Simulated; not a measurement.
# CH6InSi2: results and run times by method

CH6InSi2 (SMILES C[SiH]=[SiH][InH+]) has 10 atoms, and is taken here with a charge of +1 and with spin multiplicity 1. A run at the r²SCAN-D4/def2-SVP level (106 basis functions) needed 2.4 s, on 2 threads of an Intel Xeon Platinum 8259CL (Cascade Lake). Every run below took under ten seconds.

Neighbour distances include: In–Si 2.82 Å, Si–Si 2.36 Å, Si–C 1.90 Å, In–H 1.98 Å. Single points, computed with an electronic-structure code. Each run used 2 threads of an Intel Xeon Platinum 8259CL (Cascade Lake).

| Method | Basis | Energy (hartree) | HOMO–LUMO gap (eV) | Wall time | Notes |
| --- | --- | --- | --- | --- | --- |
| r²SCAN-D4 | def2-SVP (106 functions) | −810.28707 | 2.52 | 2.4 s | no search from other starts; core potential |
| HF | STO-3G (56 functions) | −6294.74838 | – | 1.0 s |  |

No cost ratio is given, since the runs differ in settings.

The r²SCAN-D4/def2-SVP run was launched with `dft run input.yaml --threads 2 --pin off --max-ram 4350MiB --events-out events.jsonl --progress --plain --runs-dir runs`.

Each time is the wall time of a single run on a shared host, where other jobs can slow it. The times of the program are those of a development build of December 2026. Unless noted, its times include a search for a lower state from other starts. Results belong to these settings; their convergence is not shown here.
